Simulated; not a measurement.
Timings for Li2AuGa: PBE and r²SCAN

The system is a crystal of composition Li2AuGa. A relaxation of cell and atoms at the r²SCAN level (4 atoms, 14×14×14 k mesh) finished in 2.5 min, on 1 thread of an Arm Neoverse V1. Every run below took under five minutes.

Starting cell: 4 atoms, space group F-43m, edges of 4.353 Å, angles of 60°, 14.58 Å³ per atom. Relaxations of cell and atoms, computed with an electronic-structure code. Settings: a 14×14×14 k mesh; no spin polarisation.

Method  Basis        Relaxed volume (Å³/atom)  Gap (eV)  Wall time  Hardware
PBE     PAW, 420 eV  15.16                     none      2.3 min    1 thread, Intel Xeon Platinum 8488C (Sapphire Rapids)
r²SCAN  PAW, 500 eV  14.69                     none      2.5 min    1 thread, Arm Neoverse V1

No cost ratio is given, since the runs differ in hardware and settings. A busy host probably lengthened the run of PBE.

The r²SCAN run was launched with:
    dft run input.yaml --threads 1 --pin off --max-ram 2560MiB --backend cpu --events-out ev --progress --plain --runs-dir out

Times are wall-clock times, each measured once on a host shared with other jobs, which makes it rough. The program was a development build of December 2026, and later builds may differ in speed. Results belong to these settings; their convergence is not shown here.
